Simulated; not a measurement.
# How long does CCSDT(Q) take for Ga2AlH?

Ga2AlH has 4 atoms, and is taken here as neutral and with spin multiplicity 3, which need not be its ground state. A run at the CCSDT(Q)/cc-pVDZ level (77 basis functions) took 76 s, on 1 thread of an Arm Neoverse V1. Every run below took under five minutes.

Neighbour distances: Ga–Ga 2.59 Å, Ga–Al 2.57 Å. No bond of normal length joins Ga2Al and H, which come within 1.92 Å. Single points, computed with an electronic-structure code. Settings: cc-pVDZ (77 functions). Hardware for each run: 1 thread of an Arm Neoverse V1.

| Method | Energy (hartree) | Correlation energy (hartree) | Dipole (D) | Wall time | Notes |
| --- | --- | --- | --- | --- | --- |
| PBE | −4091.91701 | – | – | 5.5 s | unrestricted |
| r²SCAN | −4092.57013 | – | 0.57 | 20 s | unrestricted; also forces |
| HF | −4088.88115 | – | – | 11 s | unrestricted |
| B3LYP | −4092.75182 | – | – | 9.0 s | unrestricted |
| BHLYP | −4092.57093 | – | – | 9.0 s | unrestricted |
| HSE06 | −4092.00264 | – | – | 9.0 s | unrestricted |
| B2PLYP | −4091.66854 | – | – | 13 s | 33 frozen orbitals; unrestricted |
| MP2 | −4089.02964 | −0.14849 | – | 13 s | 33 frozen orbitals; unrestricted; also forces |
| RPA@PBE | −4089.16035 | −0.32795 | – | 9.0 s | 33 frozen orbitals; unrestricted |
| SC-NEVPT2(10,10) | −4089.04227 | – | – | 76 s | frozen core; restricted open-shell |
| CCSD(T) | −4089.08231 | −0.20116 | – | 70 s | 33 frozen orbitals; unrestricted; also forces |
| CCSDT(Q) | −4089.08548 | −0.20433 | – | 76 s | 33 frozen orbitals; unrestricted |

No ratio to PBE is drawn for the higher levels, because of different settings or searches for a lower state. CCSDT(Q) lies 3.17 millihartree below CCSD(T). The T1 diagnostic reaches 0.046, so coupled cluster is less dependable here than usual.

The CCSDT(Q) run was launched with `dft run in.yaml --threads 1 --pin off --events-out ev --progress --plain --max-ram 2393MiB`.

Each time is the wall time of a single run on a host shared with other jobs, which makes it rough. The program was a development build of December 2026, and later builds may differ in speed. Unless noted, its times include a search for a lower state from other starts. Results belong to these settings; their convergence is not shown here.
